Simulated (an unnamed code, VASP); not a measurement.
# CsTlF3 at 3 levels of theory: results, times and hardware

The system is a crystal of composition CsTlF3. A run at the r²SCAN level (10 atoms, 4×4×4 k mesh) took 9.8 min in VASP, with 1 MPI rank on an AMD EPYC (Zen 5).

Cell: 10 atoms, space group Fm-3m, edges of 6.760 Å, angles of 60°, 21.84 Å³ per atom. Single points with forces and stress, computed with VASP 6.6.1. Settings: a 4×4×4 k mesh; no spin polarisation.

| Method | Basis | Gap (eV) | Pressure (GPa) | Largest force (eV/Å) | Wall time | Hardware |
| --- | --- | --- | --- | --- | --- | --- |
| PBEsol | PAW (Cs_sv, F, Tl_d), 520 eV | 2.08 | −0.2 | 0.103 | 2.8 min | 1 MPI rank, AMD EPYC 7R43 (Zen 3) |
| r²SCAN | PAW (Cs_sv, F, Tl_d), 660 eV | 2.47 | 0.0 | 0.004 | 9.8 min | 1 MPI rank, AMD EPYC (Zen 5) |

No cost ratio is given, since the runs differ in hardware and settings. The time of r²SCAN includes a first step with PBE, which took 2.4 min.

Starting cell: 10 atoms, space group Fm-3m, edges of 6.745 Å, angles of 60°, 21.70 Å³ per atom. Relaxation of cell and atoms, computed with the unnamed code. Further output: fields on a grid. Settings: plane waves to 500 eV with PAW; a 4×4×4 k mesh; no spin polarisation; r²SCAN+rVV10. Result: relaxed volume 21.39 Å³/atom, gap 2.44 eV.

Each step of the r²SCAN run was launched with `mpirun -np 1 vasp_std > vasp.out`.

Each time is the wall time of a single run on a shared host, where other jobs can slow it. Gaps are read on the k mesh, which can miss the band edges. The results hold for the settings shown, and need not be converged.
